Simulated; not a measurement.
Timings for AlSi2H4O: r²SCAN, CCSD(T) and more

AlSi2H4O (SMILES [Al][O][SiH][SiH3]) has 8 atoms, and is taken here as neutral and with spin multiplicity 2. A run at the CCSD(T)/def2-SVP level (88 basis functions) took 10 s, on 2 threads of an Intel Xeon Platinum 8259CL (Cascade Lake). Every run below took under a minute.

Neighbour distances: Si–Si 2.34 Å, Si–O 1.67 Å, Al–O 1.72 Å, Si–H 1.50 Å. Single points, computed with an electronic-structure code. Settings: unrestricted. Each one ran with 2 threads of an Intel Xeon Platinum 8259CL (Cascade Lake).

Method   Basis                       Energy (hartree)  Correlation energy (hartree)  Wall time  Notes
MP2      def2-TZVPP (213 functions)  −897.60589        −0.51426                      17 s       16 frozen orbitals
CCSD(T)  def2-SVP (88 functions)     −897.16965        −0.46885                      10 s       16 frozen orbitals

No cost ratio is given, since the runs differ in settings.

Another geometry was used too. Neighbour distances: Si–Si 2.28 Å, Si–O 1.66 Å, Al–O 1.67 Å, Si–H 1.47 Å. Single point, run with an electronic-structure code. Settings: def2-SVP (88 functions); unrestricted; no search from other starts. r²SCAN-D4 took 3.6 s on 2 threads of an Intel Xeon Platinum 8259CL (Cascade Lake). Result: energy −898.62616 hartree.

The CCSD(T)/def2-SVP run was launched with:
    dft run input.yaml --threads 2 --pin off --max-ram 4350MiB --events-out events.jsonl --progress --plain --runs-dir runs

Each time is the wall time of a single run on a shared host, where other jobs can slow it. The times of the program are those of a development build of December 2026. Unless noted, its times include a search for a lower state from other starts. Results belong to these settings; their convergence is not shown here.
